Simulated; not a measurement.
What HF and r²SCAN cost for CH4BrNaSi2

CH4BrNaSi2 has 9 atoms, and is taken here as neutral and with spin multiplicity 1. A run at the r²SCAN-D4/def2-SVP level (117 basis functions) needed 2.9 s, on 2 threads of an Arm Neoverse V2. Every run below took under ten seconds.

Neighbour distances include: Si–Br 2.87 Å, Na–Br 2.68 Å, Si–Si 2.27 Å, Na–Si 2.80 Å. Single points, computed with an electronic-structure code. Each run used 2 threads of an Arm Neoverse V2.

Method     Basis                     Energy (hartree)  Wall time  Notes
r²SCAN-D4  def2-SVP (117 functions)  −3355.24088       2.9 s      no search from other starts
HF         STO-3G (54 functions)     −3315.43345       0.24 s

No cost ratio is given, since the runs differ in settings.

The r²SCAN-D4/def2-SVP run was launched with:
    dft run input.yaml --threads 2 --pin off --max-ram 4350MiB --events-out events.jsonl --progress --plain --runs-dir runs

Times are wall-clock times, each measured once on a shared host, where other jobs can slow it. The times of the program are those of a development build of December 2026. Unless noted, its times include a search for a lower state from other starts. The results hold for the settings shown, and need not be converged.
